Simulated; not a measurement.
Timings for LiGeH3Te: PBE0 and CCSD(T)

LiGeH3Te has 6 atoms, and is taken here as neutral and with spin multiplicity 1. A run at the CCSD(T)/def2-TZVPP level (159 basis functions) finished in 41 s, on 2 threads of an Intel Xeon at 2.7 GHz. Every run below took under a minute.

Neighbour distances include: Ge–Te 2.79 Å, Li–Te 2.65 Å, Li–Ge 2.54 Å, Te–H 1.67 Å. Single points, run with an electronic-structure code. Settings: core potential. Each run used 2 threads of an Intel Xeon at 2.7 GHz.

Method   Basis                       Energy (hartree)  Correlation energy (hartree)  HOMO–LUMO gap (eV)  Dipole (D)  Wall time  Notes
PBE0     def2-TZVPD (157 functions)  −2354.12384       –                             4.71                4.25        7.2 s      also forces
CCSD(T)  def2-TZVPP (159 functions)  −2352.39345       −0.79160                      –                   –           41 s       13 frozen orbitals

No ratio is drawn from the two times, since the runs differ in settings.

The CCSD(T)/def2-TZVPP run was launched with:
    dft run input.yaml --threads 2 --pin off --max-ram 4350MiB --events-out events.jsonl --progress --plain --runs-dir runs

Times are wall-clock times, each measured once on a host shared with other jobs, which makes it rough. The program was a development build of December 2026, and later builds may differ in speed. Unless noted, its times include a search for a lower state from other starts. Results belong to these settings; their convergence is not shown here.
